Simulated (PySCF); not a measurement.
Timings for C5H11NO: BP86 and ωB97X

C5H11NO (SMILES CNC(=O)C(C)C) has 18 atoms, and is taken here as neutral and with spin multiplicity 1. A run at the ωB97X-D3(BJ)/ma-def2-SVP level (181 basis functions) needed 14 s in PySCF, on 1 thread of an AMD EPYC 7R43 (Zen 3). Every run below took under a minute.

Neighbour distances include: C–O 1.22 Å, C–N 1.36 to 1.44 Å, C–C 1.52 to 1.53 Å, N–H 1.01 Å. Single points, run with PySCF 2.14.0 (with in-house routines). Settings: density fitting. Each one ran with 1 thread of an AMD EPYC 7R43 (Zen 3).

Method        Basis                        Energy (hartree)  HOMO–LUMO gap (eV)  Dipole (D)  Wall time
BP86          6-31+G* (148 functions)      −327.14973        5.24                3.63        28 s
ωB97X-D3(BJ)  ma-def2-SVP (181 functions)  −327.07417        11.29               3.75        14 s

No ratio is drawn from the two times, since the runs differ in settings.

Each time is the wall time of a single run on a shared host, where other jobs can slow it. Results belong to these settings; their convergence is not shown here.
